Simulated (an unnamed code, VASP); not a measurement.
# How long does r²SCAN take for KAl?

The system is a crystal of composition KAl. A run at the r²SCAN level (2 atoms, 7×7×7 k mesh) finished in 70 s in VASP, with 1 MPI rank on an Intel Xeon Platinum 8559C (Emerald Rapids).

Cell: 2 atoms, space group Pm-3m, edges of 4.127 Å, angles of 90°, 35.14 Å³ per atom. Single points with bands on a path, run with VASP 6.6.1. Settings: plane waves to 520 eV with PAW (Al, K_sv); a 7×7×7 k mesh; no spin polarisation. Each one ran with 1 MPI rank on an Intel Xeon Platinum 8559C (Emerald Rapids).

| Method | Gap (eV) | Pressure (GPa) | Wall time |
| --- | --- | --- | --- |
| AM05 | none | −0.6 | 20 s |
| PBE | none | 0.0 | 17 s |
| TPSS | none | 0.2 | 70 s |
| r²SCAN | none | −0.2 | 70 s |

At the same numerical settings on the same kind of machine, r²SCAN took about 3.6 times as long as AM05.

Starting cell: 2 atoms, space group Pm-3m, edges of 4.378 Å, angles of 90°, 41.96 Å³ per atom. Relaxation of cell and atoms, run with the unnamed code. Settings: plane waves to 500 eV with PAW; a 10×10×10 k mesh; no spin polarisation; r²SCAN. Result: relaxed volume 34.79 Å³/atom, no gap.

The r²SCAN (VASP) run was launched with `mpirun -np 1 vasp_std > vasp.out`.

Each time is the wall time of a single run on a host shared with other jobs, which makes it rough. Results belong to these settings; their convergence is not shown here.
